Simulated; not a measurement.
AlSiHClF2: results and run times by method

AlSiHClF2 (SMILES [F][Al-]([F])([SiH])[Cl]) has 6 atoms, and is taken here with a charge of −1 and with spin multiplicity 3, which need not be its ground state. A run at the r²SCAN-D4/def2-SVPD level (129 basis functions) took 4.8 s, on 2 threads of an Intel Xeon Platinum 8375C (Ice Lake). Every run below took under ten seconds.

Neighbour distances: Al–Cl 2.14 Å, Al–Si 2.36 Å, Al–F 1.70 Å, Si–H 1.49 Å. Single points, run with an electronic-structure code. Settings: unrestricted. Each run used 2 threads of an Intel Xeon Platinum 8375C (Ice Lake).

Method     Basis                      Energy (hartree)  Wall time  Notes
r²SCAN-D4  def2-SVPD (129 functions)  −1192.05484       4.8 s      no search from other starts
HF         STO-3G (38 functions)      −1175.87532       0.44 s

No cost ratio is given, since the runs differ in settings.

The r²SCAN-D4/def2-SVPD run was launched with:
    dft run input.yaml --threads 2 --pin off --max-ram 4350MiB --events-out events.jsonl --progress --plain --runs-dir runs

Each time is the wall time of a single run on a host shared with other jobs, which makes it rough. The times of the program are those of a development build of December 2026. Unless noted, its times include a search for a lower state from other starts. Results belong to these settings; their convergence is not shown here.
